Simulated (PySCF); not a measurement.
# C3H3BrN: results and run times by method

C3H3BrN (SMILES C[c+]1nc1Br) has 8 atoms, and is taken here with a charge of +1 and with spin multiplicity 1. A run at the PBE0/6-311G** level (134 basis functions) took 66 s in PySCF, on 1 thread of an Intel Xeon at 2.7 GHz. Every run below took under ten minutes.

Neighbour distances: C–Br 1.78 Å, C–N 1.34 Å, C–C 1.40 to 1.41 Å, C–H 1.09 to 1.10 Å. Single points with forces, computed with PySCF 2.14.0. Hardware for each run: 1 thread of an Intel Xeon at 2.7 GHz.
- BP86 (6-31G, 69 functions): 39 s; energy −2744.46734 hartree, HOMO–LUMO gap 3.48 eV
- TPSS (6-311G**, 134 functions): 93 s; energy −2744.59577 hartree, HOMO–LUMO gap 3.84 eV
- r²SCAN (cc-pVTZ, 205 functions): 6.3 min; energy −2744.64144 hartree, HOMO–LUMO gap 4.07 eV
- HF (def2-SVP, 103 functions): 13 s; energy −2741.40923 hartree, HOMO–LUMO gap 13.67 eV
- B3LYP (6-31G*, 101 functions; Cartesian functions): 45 s; energy −2744.37531 hartree, HOMO–LUMO gap 5.65 eV
- PBE0 (6-311G**, 134 functions): 66 s; energy −2744.14953 hartree, HOMO–LUMO gap 6.11 eV

With matching settings and hardware, PBE0/6-311G** took about 0.70 times as long as TPSS/6-311G**. A ratio under one can come from fewer iterations or a quieter host. No ratio to TPSS/6-311G** is drawn for B3LYP/6-31G*, since the runs differ in settings.

The PBE0/6-311G** run was launched with `OMP_NUM_THREADS=1 python input.py`.

Times are wall-clock times, each measured once on a shared host, where other jobs can slow it. Results belong to these settings; their convergence is not shown here.
